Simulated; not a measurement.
What PBEsol and HSE06 cost for Mg16Si15P32

The system is a supercell of composition Mg16Si15P32 with a charge of −2 per cell. A run at the HSE06 level (63 atoms, 1×1×1 shifted k mesh) needed 4.8 min, on 7 threads of an Arm Neoverse V2. Every run below took under five minutes.

Starting cell: 63 atoms, edges of 11.466, 11.466 and 10.082 Å, angles of 90°, 21.04 Å³ per atom. Relaxation of the atoms, run with an electronic-structure code. Further output: populations. Settings: plane waves to 420 eV with PAW; a 1×1×1 shifted k mesh; no spin polarisation; symmetry off. PBEsol took 2.4 min on 7 threads of an Arm Neoverse V2. Result: gap 0.80 eV.

Cell: 63 atoms, edges of 11.466, 11.466 and 10.082 Å, angles of 90°, 21.04 Å³ per atom. Its atoms' positions may differ from those above. Single point with forces, populations and analysis of states, run with an electronic-structure code. Settings: plane waves to 420 eV with PAW; a 1×1×1 shifted k mesh; no spin polarisation; symmetry off. HSE06 took 4.8 min on 7 threads of an Arm Neoverse V2. Result: gap 1.44 eV, largest force 0.335 eV/Å.

The HSE06 run was launched with:
    dft run in.yaml --threads 7 --pin off --max-ram 13300MiB --runs-dir r --events-out ev --progress --plain

Each time is the wall time of a single run on a shared host, where other jobs can slow it. The times of the program are those of a development build of December 2026. Gaps lie between the cell's highest filled and lowest empty level on the k mesh. Results belong to these settings; their convergence is not shown here.
